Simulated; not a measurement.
# C5H7NSi at 3 levels of theory: results, times and hardware

C5H7NSi (SMILES C#CC[SiH2]CC#N) has 14 atoms, and is taken here as neutral and with spin multiplicity 1. A run at the CCSD(T)/def2-SVP level (137 basis functions) needed 28 s, on 2 threads of an Arm Neoverse V2.

Neighbour distances include: Si–C 1.90 to 1.92 Å, C–N 1.16 Å, C–C 1.21 to 1.46 Å, Si–H 1.49 Å. Single points, computed with an electronic-structure code. Hardware for each run: 2 threads of an Arm Neoverse V2.

| Method | Basis | Energy (hartree) | Correlation energy (hartree) | Wall time | Notes |
| --- | --- | --- | --- | --- | --- |
| MP2 | def2-TZVPP (326 functions) | −537.94321 | −1.10077 | 11 s | 11 frozen orbitals |
| CCSD(T) | def2-SVP (137 functions) | −537.45675 | −0.99781 | 28 s | 11 frozen orbitals |

No cost ratio is given, since the runs differ in settings.

Another geometry was used too. Neighbour distances include: Si–C 1.91 to 1.92 Å, C–N 1.14 Å, C–C 1.20 to 1.44 Å, Si–H 1.47 Å. Single point, computed with an electronic-structure code. Settings: def2-SVP (137 functions); no search from other starts. r²SCAN-D4 took 2.6 s on 2 threads of an Arm Neoverse V2. Result: energy −538.45273 hartree, HOMO–LUMO gap 6.61 eV.

The CCSD(T)/def2-SVP run was launched with `dft run input.yaml --threads 2 --pin off --max-ram 5220MiB --events-out events.jsonl --progress --plain --runs-dir runs`.

Times are wall-clock times, each measured once on a host shared with other jobs, which makes it rough. The program was a development build of December 2026, and later builds may differ in speed. Unless noted, its times include a search for a lower state from other starts. Results belong to these settings; their convergence is not shown here.
